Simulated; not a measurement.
# What PBE and HSE06 cost for Si31O

The system is a supercell of composition Si31O. A run at the HSE06 level (32 atoms, 1×1×1 shifted k mesh) needed 35 s, on one NVIDIA H100 GPU and 2 threads of an AMD EPYC 7R13 (Zen 3), building on an earlier run. Every run below took under a minute.

Cell: 32 atoms, edges of 9.474 Å, angles of 109.5°, 20.46 Å³ per atom. Single points with forces, computed with an electronic-structure code. Settings: no spin polarisation. Hardware for each run: one NVIDIA H100 GPU and 2 threads of an AMD EPYC 7R13 (Zen 3).
- PBE (plane waves to 420 eV with PAW; 1×1×1 mesh; started from an earlier run): 21 s; gap 0.71 eV, largest force 0.509 eV/Å
- r²SCAN (plane waves to 500 eV with PAW; 1×1×1 shifted mesh): 26 s; gap 1.17 eV, largest force 0.301 eV/Å
- HSE06 (plane waves to 420 eV with PAW; 1×1×1 shifted mesh; started from an earlier run; also populations and analysis of states): 35 s; gap 1.54 eV, largest force 0.367 eV/Å

No ratio to PBE is drawn for r²SCAN or HSE06, since the runs differ in settings. At one k point in this cell, the results of HSE06 may be off. A busy host probably lengthened the runs of r²SCAN and HSE06.

Each time is the wall time of a single run on a shared host, where other jobs can slow it. Other jobs may have used the GPU too. The program was a development build of December 2026, and later builds may differ in speed. Gaps lie between the cell's highest filled and lowest empty level on the k mesh. The 1×1×1 mesh is coarse, and a denser one would cost more. Results belong to these settings; their convergence is not shown here.
